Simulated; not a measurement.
# Timings for C2H9NSi3: r²SCAN, CCSD(T) and more

C2H9NSi3 (SMILES C[SiH2][SiH2][SiH2]C#N) has 15 atoms, and is taken here as neutral and with spin multiplicity 1. A run at the CCSD(T)/def2-SVP level (141 basis functions) needed 34 s, on 2 threads of an Arm Neoverse V2. Every run below took under a minute.

Neighbour distances include: Si–Si 2.36 Å, Si–C 1.87 to 1.89 Å, C–N 1.16 Å, Si–H 1.49 to 1.50 Å. Single points, computed with an electronic-structure code. Hardware for each run: 2 threads of an Arm Neoverse V2.

| Method | Basis | Energy (hartree) | Correlation energy (hartree) | Wall time | Notes |
| --- | --- | --- | --- | --- | --- |
| MP2 | def2-TZVPP (345 functions) | −1003.20097 | −0.88547 | 18 s | 18 frozen orbitals |
| CCSD(T) | def2-SVP (141 functions) | −1002.67945 | −0.82591 | 34 s | 18 frozen orbitals |

No ratio is drawn from the two times, since the runs differ in settings.

Another geometry was used too. Neighbour distances include: Si–Si 2.32 to 2.33 Å, Si–C 1.87 to 1.90 Å, C–N 1.15 Å, Si–H 1.47 Å. Single point, computed with an electronic-structure code. Settings: def2-SVP (141 functions); no search from other starts. r²SCAN-D4 took 3.9 s on 2 threads of an Arm Neoverse V2. Result: energy −1004.31110 hartree, HOMO–LUMO gap 6.17 eV.

The CCSD(T)/def2-SVP run was launched with `dft run input.yaml --threads 2 --pin off --max-ram 5220MiB --events-out events.jsonl --progress --plain --runs-dir runs`.

Times are wall-clock times, each measured once on a host shared with other jobs, which makes it rough. The program was a development build of December 2026, and later builds may differ in speed. Unless noted, its times include a search for a lower state from other starts. Results belong to these settings; their convergence is not shown here.
